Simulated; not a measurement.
# C12H10Fe at 2 levels of theory: results, times and hardware

C12H10Fe has 23 atoms, and is taken here as neutral and with spin multiplicity 1. A run at the B97/cc-pVDZ level (261 basis functions) needed 3.2 s, on one NVIDIA H100 GPU and 2 threads of an AMD EPYC 7R13 (Zen 3). Every run below took under ten seconds.

Neighbour distances: Fe–C 2.06 to 2.15 Å, C–C 1.23 to 1.45 Å, C–H 1.08 to 1.10 Å. Single points, run with an electronic-structure code. Settings: cc-pVDZ (261 functions); no search from other starts. Hardware for each run: one NVIDIA H100 GPU and 2 threads of an AMD EPYC 7R13 (Zen 3).

| Method | Energy (hartree) | Dipole (D) | Wall time | Notes |
| --- | --- | --- | --- | --- |
| wPBEh | −1726.29989 | 0.86 | 5.5 s | also forces |
| B97 | −1726.76670 | – | 3.2 s |  |

No cost ratio is given, since the runs differ in settings.

The B97 run was launched with `dft run in.yaml --threads 2 --pin off --events-out ev --progress --plain --max-ram 22528MiB --backend cuda --devices 0, --max-vram 18GiB`.

Each time is the wall time of a single run on a host shared with other jobs, which makes it rough. Other jobs may have used the GPU too. The times of the program are those of a development build of December 2026. The results hold for the settings shown, and need not be converged.
